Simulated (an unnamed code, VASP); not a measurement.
# What r²SCAN cost for BaAg2SnS4

The system is a crystal of composition BaAg2SnS4. A relaxation of cell and atoms at the r²SCAN level (8 atoms, 4×4×4 k mesh) finished in 2.1 min in the unnamed code, on 1 thread of an Intel Xeon 6975P-C (Granite Rapids).

Starting cell: 8 atoms, space group I222, edges of 6.384 Å, angles of 112.3°, 101.2° and 115.2°, 24.64 Å³ per atom. Relaxation of cell and atoms, run with the unnamed code. Further output: fields on a grid. Settings: plane waves to 500 eV with PAW; a 4×4×4 k mesh; no spin polarisation. r²SCAN took 2.1 min on 1 thread of an Intel Xeon 6975P-C (Granite Rapids). Result: relaxed volume 25.40 Å³/atom, gap 0.82 eV.

Another cell: 8 atoms, space group I222, edges of 6.396 Å, angles of 115.2°, 112.3° and 101.2°, 24.78 Å³ per atom. Single point with forces, stress and fields on a grid, run with VASP 6.6.1. Settings: plane waves to 500 eV with PAW (Ag, Ba_sv, S, Sn_d); a 4×4×4 k mesh; no spin polarisation; PBEsol. Result: gap 0.29 eV, pressure −0.7 GPa, largest force 0.385 eV/Å.

The r²SCAN run was launched with `dft run input.yaml --threads 1 --pin off --max-ram 2560MiB --backend cpu --events-out ev --progress --plain --runs-dir out`.

Times are wall-clock times, each measured once on a shared host, where other jobs can slow it. The times of the unnamed code are those of a development build of December 2026. Gaps are read on the k mesh, which can miss the band edges. Results belong to these settings; their convergence is not shown here.
